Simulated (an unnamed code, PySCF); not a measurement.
# C4H9Al at 5 levels of theory: results, times and hardware

C4H9Al (SMILES C1C[CH2][AlH][CH2]1) has 14 atoms, and is taken here as neutral and with spin multiplicity 1. A run at the CCSD(T)/def2-SVP level (119 basis functions) needed 8.1 s in the unnamed code, on 2 threads of an Intel Xeon Platinum 8488C (Sapphire Rapids).

Neighbour distances: Al–C 1.97 Å, C–C 1.54 Å, Al–H 1.59 Å, C–H 1.10 to 1.11 Å. Single points, run with the unnamed code. Hardware for each run: 2 threads of an Intel Xeon Platinum 8488C (Sapphire Rapids).
- PBE0 (def2-SVPD, 176 functions; also forces): 6.3 s; energy −399.77009 hartree, HOMO–LUMO gap 6.02 eV, dipole 0.16 D
- MP2 (def2-TZVPP, 292 functions; 9 frozen orbitals): 6.6 s; energy −399.44873 hartree, correlation energy −0.77269 hartree
- CCSD(T) (def2-SVP, 119 functions; 9 frozen orbitals): 8.1 s; energy −399.13949 hartree, correlation energy −0.71545 hartree

No ratio to PBE0/def2-SVPD is drawn for MP2/def2-TZVPP or CCSD(T)/def2-SVP, since the runs differ in settings.

Another geometry was used too. Neighbour distances: Al–C 2.00 Å, C–C 1.54 to 1.55 Å, Al–H 1.54 Å, C–H 1.09 to 1.10 Å. NMR calculations, computed with PySCF 2.14.0 (with in-house routines). Settings: density fitting. Each one ran with 1 thread of an Intel Xeon Platinum 8488C (Sapphire Rapids).
- revPBE (6-31++G**, 148 functions): mean C shielding 168.9 ppm, mean H shielding 29.91 ppm, HOMO–LUMO gap 4.00 eV
- PBE0 (pcSseg-1, 137 functions; also field gradients): mean C shielding 162.6 ppm, mean H shielding 29.98 ppm, HOMO–LUMO gap 5.98 eV

Neighbour distances: Al–C 2.00 Å, C–C 1.54 to 1.55 Å, Al–H 1.54 Å, C–H 1.09 to 1.10 Å. Single point, run with the unnamed code. Settings: def2-SVP (119 functions); no search from other starts. r²SCAN-D4 took 1.3 s on 2 threads of an Intel Xeon Platinum 8488C (Sapphire Rapids). Result: energy −399.93546 hartree.

The CCSD(T)/def2-SVP run was launched with `dft run input.yaml --threads 2 --pin off --max-ram 4350MiB --events-out events.jsonl --progress --plain --runs-dir runs`.

Each time is the wall time of a single run on a shared host, where other jobs can slow it. The unnamed code was a development build of December 2026, and later builds may differ in speed. Unless noted, its times include a search for a lower state from other starts. Results belong to these settings; their convergence is not shown here.
